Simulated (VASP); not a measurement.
# How long does r²SCAN take for CaPdCuF6?

The system is a supercell of composition CaPdCuF6. A run at the r²SCAN+U level (9 atoms, 4×5×4 shifted k mesh) took 50 min in VASP, with 1 MPI rank on an Intel Xeon (Emerald Rapids).

Cell: 9 atoms, edges of 5.526, 5.510 and 6.127 Å, angles of 62.6°, 90.9° and 61.7°, 15.45 Å³ per atom. Single points with forces, stress and populations, computed with VASP 6.6.1. Settings: a 4×5×4 shifted k mesh; spin-polarised.

| Method | Basis | Gap (eV) | Pressure (GPa) | Largest force (eV/Å) | Net moment (μB) | Wall time | Hardware | Notes |
| --- | --- | --- | --- | --- | --- | --- | --- | --- |
| PBE+U | PAW (Ca_sv, Cu, F, Pd), 520 eV | 0.21 | 1.7 | 5.647 | 1.00 | 21 min | 1 MPI rank, Intel Xeon | U = 6.71 eV on Cu, 2.43 eV on Pd |
| r²SCAN+U | PAW (Ca_sv, Cu, F, Pd), 580 eV | 0.13 | 0.1 | 6.074 | 1.00 | 50 min | 1 MPI rank, Intel Xeon (Emerald Rapids) | U = 3.23 eV on Cu |

No cost ratio is given, since the runs differ in hardware and settings. The forces show that the atoms are well away from equilibrium. The time of r²SCAN+U includes a first step with PBE, which took 14 min.

Each step of the r²SCAN+U run was launched with `mpirun -np 1 vasp_std > vasp.out`.

Times are wall-clock times, each measured once on a host shared with other jobs, which makes it rough. Gaps lie between the cell's highest filled and lowest empty level on the k mesh. The results hold for the settings shown, and need not be converged.
